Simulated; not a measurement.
# How long does CCSD(T) take for C4H4F2N2?

C4H4F2N2 (SMILES FCc1[nH]cnc1F) has 12 atoms, and is taken here as neutral and with spin multiplicity 1. A run at the CCSD(T)/def2-SVP level (132 basis functions) needed 25 s, on 4 threads of an Arm Neoverse V1. Every run below took under a minute.

Neighbour distances include: C–F 1.32 to 1.38 Å, C–N 1.32 to 1.38 Å, C–C 1.38 to 1.48 Å, N–H 1.01 Å. Single points, run with an electronic-structure code. Hardware for each run: 4 threads of an Arm Neoverse V1.
- MP2 (def2-TZVPP, 304 functions; 8 frozen orbitals): 6.6 s; energy −463.26868 hartree, correlation energy −1.52622 hartree
- CCSD(T) (def2-SVP, 132 functions; 8 frozen orbitals): 25 s; energy −462.47860 hartree, correlation energy −1.28247 hartree

No cost ratio is given, since the runs differ in settings.

Another geometry was used too. Neighbour distances include: C–F 1.33 to 1.37 Å, C–N 1.31 to 1.37 Å, C–C 1.37 to 1.49 Å, N–H 1.01 Å. Single point, run with an electronic-structure code. Settings: def2-SVP (132 functions); no search from other starts. r²SCAN-D4 took 1.6 s on 4 threads of an Arm Neoverse V1. Result: energy −463.42444 hartree.

The CCSD(T)/def2-SVP run was launched with `dft run input.yaml --threads 4 --pin off --max-ram 7830MiB --events-out events.jsonl --progress --plain --runs-dir runs`.

Times are wall-clock times, each measured once on a host shared with other jobs, which makes it rough. The times of the program are those of a development build of December 2026. Unless noted, its times include a search for a lower state from other starts. Results belong to these settings; their convergence is not shown here.
